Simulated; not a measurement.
# How long does HSE06 take for Si27C26H?

The system is a supercell of composition Si27C26H with a charge of −2 per cell. A run at the HSE06 level (54 atoms, 1×1×1 shifted k mesh) took 2.0 min, on 8 threads of an Intel Xeon 6975P-C (Granite Rapids), building on an earlier run. Every run below took under five minutes.

Cell: 54 atoms, edges of 9.291 Å, angles of 60°, 10.50 Å³ per atom. Single points with forces, computed with an electronic-structure code. Settings: spin-polarised; total moment held. Hardware for each run: 8 threads of an Intel Xeon 6975P-C (Granite Rapids).
- r²SCAN (plane waves to 500 eV with PAW (an earlier set); 2×2×2 shifted mesh): 30 s; no gap, largest force 0.221 eV/Å, net moment 1.00 μB
- HSE06 (plane waves to 420 eV with PAW (an earlier set); 1×1×1 shifted mesh; started from an earlier run; also populations, field gradients and analysis of states): 2.0 min; largest force 0.672 eV/Å

No cost ratio is given, since the runs differ in settings. At one k point in this cell, the results of HSE06 may be off.

The HSE06 run was launched with `dft run input.yaml --threads 8 --pin off --max-ram 18841MiB --backend cpu --events-out ev --progress --plain --runs-dir out`.

Each time is the wall time of a single run on a host shared with other jobs, which makes it rough. The times of the program are those of a development build of December 2026. With spin, its times can include a search for a lower state. The 1×1×1 mesh is coarse, and a denser one would cost more. Results belong to these settings; their convergence is not shown here.
